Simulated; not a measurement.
# How long does MP2 take for Ca12O12?

Ca12O12 has 24 atoms, and is taken here as neutral and with spin multiplicity 1. A run at the MP2/def2-SVP level (456 basis functions) needed 4.5 s, on one NVIDIA H100 GPU and 4 threads of an AMD EPYC 7R13 (Zen 3), building on an earlier run.

Neighbour distances: Ca–Ca 3.12 to 3.34 Å, Ca–O 2.15 to 2.31 Å. Single points, computed with an electronic-structure code. Settings: no search from other starts. Each one ran with one NVIDIA H100 GPU and 4 threads of an AMD EPYC 7R13 (Zen 3).

| Method | Basis | Energy (hartree) | Correlation energy (hartree) | HOMO–LUMO gap (eV) | Wall time | Notes |
| --- | --- | --- | --- | --- | --- | --- |
| PBE-D4 | def2-TZVP (804 functions) | −9032.32004 | – | 2.57 | 5.5 s | density fitting; started from an earlier run; also forces |
| r²SCAN-D4 | def2-TZVP (804 functions) | −9035.05139 | – | 3.14 | 5.5 s | density fitting; started from an earlier run |
| HF | STO-3G (216 functions) | −8926.21561 | – | 7.76 | 2.0 s |  |
| PBE0-D4 | def2-TZVP (804 functions) | −9032.75091 | – | 4.30 | 4.4 s | density fitting; started from an earlier run |
| r²SCANh-D4 | def2-TZVP (804 functions) | −9034.95306 | – | 3.77 | 6.0 s | density fitting; started from an earlier run |
| MP2 | def2-SVP (456 functions) | −9023.24986 | −3.99690 | – | 4.5 s | 72 frozen orbitals; started from an earlier run |

No ratio to PBE-D4/def2-TZVP is drawn for the higher levels, since the runs differ in settings.

The MP2/def2-SVP run was launched with `dft run in.yaml --threads 4 --pin off --events-out ev --progress --plain --max-ram 46080MiB --backend cuda --devices 0, --max-vram 37GiB`.

Times are wall-clock times, each measured once on a shared host, where other jobs can slow it. Other jobs may have used the GPU too. The times of the program are those of a development build of December 2026. Results belong to these settings; their convergence is not shown here.
